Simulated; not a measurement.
# C8H14F4O2S at 3 levels of theory: results, times and hardware

C8H14F4O2S has 29 atoms, and is taken here with a charge of −1 and with spin multiplicity 2. A run at the PBE0-D4/def2-SVP level (284 basis functions) needed 73 s, on 4 threads of an Arm Neoverse V2.

Neighbour distances include: S–O 1.47 Å, C–S 1.79 to 1.86 Å, C–F 1.37 Å, C–C 1.50 to 1.54 Å. Single points, computed with an electronic-structure code. Settings: def2-SVP (284 functions); unrestricted; no search from other starts. Hardware for each run: 4 threads of an Arm Neoverse V2.

| Method | Energy (hartree) | Wall time | Notes |
| --- | --- | --- | --- |
| PBE-D4 | −1259.31049 | 46 s | started from an earlier run |
| PBE0-D4 | −1259.36498 | 73 s |  |

No cost ratio is given, since the runs differ in settings. The highest filled level lies above zero in at least one run, where the extra charge is then held only by the finite basis.

The starting geometry is the same as above. Geometry optimisation, computed with an electronic-structure code. Settings: def2-SVP (284 functions); unrestricted; no search from other starts. r²SCAN-D4 took 14 min on 4 threads of an Arm Neoverse V2. Result: energy −1260.03517 hartree.

The PBE0-D4 run was launched with `dft run in.yaml --threads 4 --pin off --events-out ev --progress --plain --max-ram 6963MiB`.

Each time is the wall time of a single run on a host shared with other jobs, which makes it rough. The program was a development build of December 2026, and later builds may differ in speed. The results hold for the settings shown, and need not be converged.
